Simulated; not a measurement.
What r²SCAN and CCSD(T) cost for C5H5NO

C5H5NO (SMILES C=C1CC(=O)C=N1) has 12 atoms, and is taken here as neutral and with spin multiplicity 1. A run at the CCSD(T)/def2-SVP level (123 basis functions) needed 24 s, on 2 threads of an Intel Xeon at 2.7 GHz.

Neighbour distances: C–O 1.20 Å, C–N 1.28 to 1.41 Å, C–C 1.34 to 1.52 Å, C–H 1.09 to 1.10 Å. Single points, computed with an electronic-structure code. Each run used 2 threads of an Intel Xeon at 2.7 GHz.

Method   Basis                       Energy (hartree)  Correlation energy (hartree)  Wall time  Notes
MP2      def2-TZVPP (287 functions)  −322.85139        −1.20436                      14 s       7 frozen orbitals
CCSD(T)  def2-SVP (123 functions)    −322.34453        −1.06674                      24 s       7 frozen orbitals

No cost ratio is given, since the runs differ in settings.

Another geometry was used too. Neighbour distances: C–O 1.20 Å, C–N 1.28 to 1.39 Å, C–C 1.33 to 1.52 Å, C–H 1.08 to 1.09 Å. Single point, computed with an electronic-structure code. Settings: def2-SVP (123 functions); no search from other starts. r²SCAN-D4 took 1.9 s on 2 threads of an Intel Xeon at 2.7 GHz. Result: energy −323.05238 hartree.

The CCSD(T)/def2-SVP run was launched with:
    dft run input.yaml --threads 2 --pin off --max-ram 4350MiB --events-out events.jsonl --progress --plain --runs-dir runs

Each time is the wall time of a single run on a host shared with other jobs, which makes it rough. The program was a development build of December 2026, and later builds may differ in speed. Unless noted, its times include a search for a lower state from other starts. Results belong to these settings; their convergence is not shown here.
